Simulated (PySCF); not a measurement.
# C7H10NS: results and run times by method

C7H10NS (SMILES CSC(C)c1ccn[cH-]1) has 19 atoms, and is taken here with a charge of −1 and with spin multiplicity 1. An NMR calculation at the PBE0/cc-pVDZ level (180 basis functions) took 25 s in PySCF, on 1 thread of an Arm Neoverse V2.

Neighbour distances: C–S 1.80 to 1.93 Å, C–N 1.34 to 1.35 Å, C–C 1.38 to 1.52 Å, C–H 1.08 to 1.09 Å. NMR calculations, run with PySCF 2.14.0 (with in-house routines). Settings: density fitting. Each one ran with 1 thread of an Arm Neoverse V2.
- BP86 (pcSseg-1, 210 functions; continuum solvent, chloroform): 24 s; mean C shielding 99.4 ppm, mean H shielding 28.15 ppm, HOMO–LUMO gap 4.10 eV
- PBE0 (cc-pVDZ, 180 functions): 25 s; mean C shielding 119.3 ppm, mean H shielding 28.43 ppm, HOMO–LUMO gap 5.68 eV

No cost ratio is given, since the runs differ in settings.

Each time is the wall time of a single run on a shared host, where other jobs can slow it. Results belong to these settings; their convergence is not shown here.
